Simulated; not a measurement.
# How long does CCSD(T) take for C3H3F2N?

C3H3F2N (SMILES N#CCC(F)F) has 9 atoms, and is taken here as neutral and with spin multiplicity 1. A run at the CCSD(T)/def2-SVP level (99 basis functions) finished in 9.3 s, on 2 threads of an Intel Xeon.

Neighbour distances: C–F 1.34 to 1.35 Å, C–N 1.16 Å, C–C 1.45 to 1.52 Å, C–H 1.10 Å. Single points, computed with an electronic-structure code. Each one ran with 2 threads of an Intel Xeon.

| Method | Basis | Energy (hartree) | Correlation energy (hartree) | Wall time | Notes |
| --- | --- | --- | --- | --- | --- |
| MP2 | def2-TZVPP (228 functions) | −369.98525 | −1.16072 | 6.3 s | 6 frozen orbitals |
| CCSD(T) | def2-SVP (99 functions) | −369.34879 | −0.97019 | 9.3 s | 6 frozen orbitals |

No ratio is drawn from the two times, since the runs differ in settings.

Another geometry was used too. Neighbour distances: C–F 1.35 Å, C–N 1.14 Å, C–C 1.45 to 1.53 Å, C–H 1.09 to 1.10 Å. Single point, run with an electronic-structure code. Settings: def2-SVP (99 functions); no search from other starts. r²SCAN-D4 took 1.5 s on 2 threads of an Intel Xeon. Result: energy −370.07135 hartree.

The CCSD(T)/def2-SVP run was launched with `dft run input.yaml --threads 2 --pin off --max-ram 4350MiB --events-out events.jsonl --progress --plain --runs-dir runs`.

Each time is the wall time of a single run on a shared host, where other jobs can slow it. The program was a development build of December 2026, and later builds may differ in speed. Unless noted, its times include a search for a lower state from other starts. Results belong to these settings; their convergence is not shown here.
